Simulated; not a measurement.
C3H6F3GaO: results and run times by method

C3H6F3GaO (SMILES [CH3][Ga]([OH])[CH2]C(F)(F)F) has 14 atoms, and is taken here as neutral and with spin multiplicity 1. A run at the CCSD(T)/def2-SVP level (160 basis functions) finished in 6.6 min, on 2 threads of an AMD EPYC (Zen 3). Every run below took under ten minutes.

Neighbour distances include: Ga–O 1.79 Å, Ga–C 1.94 to 1.99 Å, C–F 1.35 Å, C–C 1.49 Å. Single points, run with an electronic-structure code. Each run used 2 threads of an AMD EPYC (Zen 3).

Method   Basis                       Energy (hartree)  Correlation energy (hartree)  Wall time  Notes
MP2      def2-TZVPP (349 functions)  −2415.52170       −1.72384                      68 s       16 frozen orbitals
CCSD(T)  def2-SVP (160 functions)    −2414.38338       −1.43581                      6.6 min    16 frozen orbitals

No ratio is drawn from the two times, since the runs differ in settings.

Another geometry was used too. Neighbour distances include: Ga–O 1.72 Å, Ga–C 2.02 to 2.09 Å, C–F 1.34 to 1.37 Å, C–C 1.48 Å. Single point, computed with an electronic-structure code. Settings: def2-SVP (160 functions); no search from other starts. r²SCAN-D4 took 11 s on 2 threads of an AMD EPYC (Zen 3). Result: energy −2416.72006 hartree, HOMO–LUMO gap 6.14 eV.

The CCSD(T)/def2-SVP run was launched with:
    dft run input.yaml --threads 2 --pin off --max-ram 5220MiB --events-out events.jsonl --progress --plain --runs-dir runs

Times are wall-clock times, each measured once on a shared host, where other jobs can slow it. The times of the program are those of a development build of December 2026. Unless noted, its times include a search for a lower state from other starts. Results belong to these settings; their convergence is not shown here.
